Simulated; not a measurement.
# LaPt5 at 3 levels of theory: results, times and hardware

The system is a crystal of composition LaPt5. A relaxation of cell and atoms at the r²SCAN level (6 atoms, 6×6×6 k mesh) finished in 98 s, on 2 threads of an AMD EPYC 7R43 (Zen 3). Every run below took under five minutes.

Starting cell: 6 atoms, space group P6/mmm, edges of 5.357, 5.357 and 4.359 Å, angles of 90°, 90° and 120°, 18.05 Å³ per atom. Relaxations of cell and atoms, run with an electronic-structure code. Settings: a 6×6×6 k mesh; no spin polarisation. Hardware for each run: 2 threads of an AMD EPYC 7R43 (Zen 3).

| Method | Basis | Relaxed volume (Å³/atom) | Gap (eV) | Wall time |
| --- | --- | --- | --- | --- |
| PBE | PAW, 420 eV | 19.04 | none | 62 s |
| PBEsol | PAW, 420 eV | 18.28 | none | 48 s |
| r²SCAN | PAW, 500 eV | 18.68 | none | 98 s |

No ratio to PBE is drawn for r²SCAN, since the runs differ in settings.

The r²SCAN run was launched with `dft run input.yaml --threads 2 --pin off --max-ram 5632MiB --backend cpu --events-out ev --progress --plain --runs-dir out`.

Each time is the wall time of a single run on a shared host, where other jobs can slow it. The times of the program are those of a development build of December 2026. The results hold for the settings shown, and need not be converged.
